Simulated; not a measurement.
# What r²SCAN and CCSD(T) cost for AlBGeH2

AlBGeH2 has 5 atoms, and is taken here with a charge of +1 and with spin multiplicity 2. A run at the CCSD(T)/def2-SVP level (74 basis functions) took 26 s, on 1 thread of an Intel Xeon at 2.5 GHz (Skylake/Cascade Lake). Every run below took under a minute.

Neighbour distances: B–Ge 2.02 Å, Al–B 2.04 Å, Al–H 1.57 Å, B–H 1.20 Å. Single points, run with an electronic-structure code. Settings: unrestricted. Each one ran with 1 thread of an Intel Xeon at 2.5 GHz (Skylake/Cascade Lake).
- PBE0 (def2-TZVPD, 152 functions; also forces): 29 s; energy −2344.72797 hartree
- MP2 (def2-TZVPP, 149 functions; 15 frozen orbitals): 47 s; energy −2343.18060 hartree, correlation energy −0.35344 hartree
- CCSD(T) (def2-SVP, 74 functions; 15 frozen orbitals): 26 s; energy −2342.80614 hartree, correlation energy −0.35360 hartree

No ratio to PBE0/def2-TZVPD is drawn for MP2/def2-TZVPP or CCSD(T)/def2-SVP, since the runs differ in settings.

Another geometry was used too. Neighbour distances: B–Ge 2.03 Å, Al–B 2.01 Å, Al–H 1.57 Å, B–H 1.18 Å. Single point, run with an electronic-structure code. Settings: def2-SVP (74 functions); unrestricted; no search from other starts. r²SCAN-D4 took 6.6 s on 1 thread of an Intel Xeon at 2.5 GHz (Skylake/Cascade Lake). Result: energy −2344.71389 hartree.

The CCSD(T)/def2-SVP run was launched with `dft run input.yaml --threads 1 --pin off --max-ram 2610MiB --events-out events.jsonl --progress --plain --runs-dir runs`.

Each time is the wall time of a single run on a host shared with other jobs, which makes it rough. The program was a development build of December 2026, and later builds may differ in speed. Unless noted, its times include a search for a lower state from other starts. Results belong to these settings; their convergence is not shown here.
